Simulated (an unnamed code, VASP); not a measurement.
Mn2AlB2 at 2 levels of theory: results, times and hardware

The system is a crystal of composition Mn2AlB2. A relaxation of cell and atoms at the r²SCAN level (5 atoms, 12×12×12 k mesh) finished in 18 min in the unnamed code, on 1 thread of an Intel Xeon Platinum 8259CL (Cascade Lake).

Starting cell: 5 atoms, space group Cmmm, edges of 5.709, 5.709 and 2.893 Å, angles of 90°, 90° and 150.4°, 9.32 Å³ per atom. Relaxation of cell and atoms, run with the unnamed code. Further output: populations. Settings: plane waves to 500 eV with PAW; a 12×12×12 k mesh; spin-polarised. r²SCAN took 18 min on 1 thread of an Intel Xeon Platinum 8259CL (Cascade Lake). Result: relaxed volume 9.82 Å³/atom, no gap, net moment 5.15 μB.

Starting cell: 5 atoms, space group Cmmm, edges of 5.697, 5.697 and 2.813 Å, angles of 90°, 90° and 150.8°, 8.91 Å³ per atom. Relaxation of cell and atoms, computed with VASP 6.6.1. Further output: populations. Settings: plane waves to 500 eV with PAW (Al, B, Mn_pv); a 6×6×6 k mesh; spin-polarised. PBE result: relaxed volume 9.07 Å³/atom, no gap, net moment 0.80 μB.

The r²SCAN run was launched with:
    dft run input.yaml --threads 1 --pin off --max-ram 2560MiB --backend cpu --events-out ev --progress --plain --runs-dir out

Each time is the wall time of a single run on a host shared with other jobs, which makes it rough. The unnamed code was a development build of December 2026, and later builds may differ in speed. With spin, its times can include a search for a lower state. Some runs may not have reached the lowest state. The results hold for the settings shown, and need not be converged.
